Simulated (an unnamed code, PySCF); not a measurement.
# CH9N3OZr: results and run times by method

CH9N3OZr has 15 atoms, and is taken here as neutral and with spin multiplicity 1. A run at the ωB97M-V/def2-TZVPP level (337 basis functions) needed 65 s in PySCF, on 4 threads of an Intel Xeon 6975P-C (Granite Rapids).

Neighbour distances at the start include: Zr–O 1.91 Å, Zr–N 2.04 to 2.05 Å, Zr–C 2.78 Å, C–O 1.40 Å. Geometry optimisation, computed with the unnamed code. Settings: def2-TZVP (249 functions); core potential; PBE0-D4. Result: energy −330.02240 hartree, dipole 0.50 D.

Another geometry was used too. Neighbour distances include: Zr–O 1.90 Å, Zr–N 2.04 to 2.05 Å, Zr–C 2.82 Å, C–O 1.40 Å. Single point, computed with PySCF 2.14.0. Settings: def2-TZVPP (337 functions); density fitting; core potential. ωB97M-V took 65 s on 4 threads of an Intel Xeon 6975P-C (Granite Rapids). Result: energy −330.13146 hartree, HOMO–LUMO gap 10.04 eV, dipole 0.93 D.

The ωB97M-V/def2-TZVPP run was launched with `python input.py`.

Each time is the wall time of a single run on a host shared with other jobs, which makes it rough. The unnamed code was a development build of December 2026. The results hold for the settings shown, and need not be converged.
